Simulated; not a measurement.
# C2H5BSi: results and run times by method

C2H5BSi has 9 atoms, and is taken here as neutral and with spin multiplicity 1. A run at the CCSD(T)/def2-TZVPP level (205 basis functions) took 75 s, on 2 threads of an Intel Xeon at 2.5 GHz. Every run below took under five minutes.

Neighbour distances include: Si–C 1.82 to 1.92 Å, B–Si 2.31 Å, C–C 1.31 Å, B–C 1.47 Å. Single points, computed with an electronic-structure code. Settings: def2-TZVPP (205 functions). Each run used 2 threads of an Intel Xeon at 2.5 GHz.
- PBE-D4: 4.1 s; energy −393.23615 hartree
- r²SCAN-D4: 8.0 s; energy −393.43995 hartree
- B3LYP-D4: 5.0 s; energy −393.56947 hartree
- PBE0-D4: 6.0 s; energy −393.27755 hartree, HOMO–LUMO gap 6.83 eV
- ωB97M-V: 15 s; energy −393.45372 hartree
- CCSD(T) (8 frozen orbitals): 75 s; energy −392.83301 hartree, correlation energy −0.61099 hartree

On like hardware and at like settings, r²SCAN-D4 took about 2.0 times as long as PBE-D4, ωB97M-V about 3.7 times and CCSD(T) about 18 times.

The CCSD(T) run was launched with `dft run in.yaml --threads 2 --pin off --events-out ev --progress --plain --max-ram 4352MiB`.

Each time is the wall time of a single run on a shared host, where other jobs can slow it. The times of the program are those of a development build of December 2026. Unless noted, its times include a search for a lower state from other starts. The results hold for the settings shown, and need not be converged.
